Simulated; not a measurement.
# Zr32TiO64 at 2 levels of theory: results, times and hardware

The system is a supercell of composition Zr32TiO64 with a charge of +1 per cell. A run at the r²SCAN level (97 atoms, 1×1×1 k mesh) finished in 44 s, on 8 threads of an Arm Neoverse V2.

Cell: 97 atoms, edges of 10.241, 10.241 and 10.568 Å, angles of 90°, 11.43 Å³ per atom. Single points with forces, run with an electronic-structure code. Settings: a 1×1×1 k mesh; spin-polarised; total moment held. Each one ran with 8 threads of an Arm Neoverse V2.

| Method | Basis | Gap (eV) | Largest force (eV/Å) | Net moment (μB) | Wall time | Notes |
| --- | --- | --- | --- | --- | --- | --- |
| PBE | PAW (an earlier set), 420 eV | 0.73 | 0.014 | 1.00 | 11 s | started from an earlier run |
| r²SCAN | PAW (an earlier set), 500 eV | 0.94 | 0.120 | 1.00 | 44 s |  |

No cost ratio is given, since the runs differ in settings.

The r²SCAN run was launched with `dft run input.yaml --threads 8 --pin off --max-ram 19783MiB --backend cpu --events-out ev --progress --plain --runs-dir out`.

Each time is the wall time of a single run on a shared host, where other jobs can slow it. The times of the program are those of a development build of December 2026. With spin, its times can include a search for a lower state. Gaps lie between the cell's highest filled and lowest empty level on the k mesh. Some runs may not have reached the lowest state. The results hold for the settings shown, and need not be converged.
